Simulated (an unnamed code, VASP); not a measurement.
# How long does r²SCAN take for W3Se2S4?

The system is a crystal of composition W3Se2S4. A relaxation of cell and atoms at the r²SCAN+rVV10 level (9 atoms, 8×8×8 k mesh) finished in 2.8 min in the unnamed code, on 4 threads of an AMD EPYC (Zen 3).

Starting cell: 9 atoms, space group I4/mmm, edges of 9.734 Å, angles of 156.2°, 156.2° and 33.9°, 16.67 Å³ per atom. Relaxation of cell and atoms, run with the unnamed code. Settings: plane waves to 500 eV with PAW; an 8×8×8 k mesh; no spin polarisation. r²SCAN+rVV10 took 2.8 min on 4 threads of an AMD EPYC (Zen 3). Result: relaxed volume 17.03 Å³/atom, no gap.

The cell is the same as at the start above. Single point with forces and stress, run with VASP 6.6.1. Settings: plane waves to 500 eV with PAW (S, Se, W_sv); a 6×6×6 k mesh; no spin polarisation; PBEsol, with 1 MPI rank on an Intel Xeon (Emerald Rapids). Result: no gap, pressure 0.3 GPa, largest force 0.015 eV/Å.

The r²SCAN+rVV10 run was launched with `dft run input.yaml --threads 4 --pin off --max-ram 4608MiB --backend cpu --events-out ev --progress --plain --runs-dir out`.

Times are wall-clock times, each measured once on a host shared with other jobs, which makes it rough. The times of the unnamed code are those of a development build of December 2026. The results hold for the settings shown, and need not be converged.
